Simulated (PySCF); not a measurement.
# C6H11NSi at 2 levels of theory: results, times and hardware

C6H11NSi (SMILES C#CCN([SiH3])CC=C) has 19 atoms, and is taken here as neutral and with spin multiplicity 1. An NMR calculation at the B3LYP/pcSseg-1 level (198 basis functions) needed 22 s in PySCF, on 1 thread of an Arm Neoverse V1. Every run below took under a minute.

Neighbour distances include: Si–N 1.72 Å, C–N 1.45 Å, C–C 1.20 to 1.50 Å, Si–H 1.46 to 1.47 Å. NMR calculations, run with PySCF 2.14.0 (with in-house routines). Settings: pcSseg-1 (198 functions); density fitting. Hardware for each run: 1 thread of an Arm Neoverse V1.

| Method | Mean C shielding (ppm) | Mean H shielding (ppm) | HOMO–LUMO gap (eV) | Wall time | Notes |
| --- | --- | --- | --- | --- | --- |
| B3LYP | 93.5 | 27.46 | 6.36 | 22 s | continuum solvent, acetonitrile |
| PBE0 | 98.4 | 27.39 | 6.75 | 28 s |  |

No cost ratio is given, since the runs differ in settings.

Each time is the wall time of a single run on a host shared with other jobs, which makes it rough. Results belong to these settings; their convergence is not shown here.
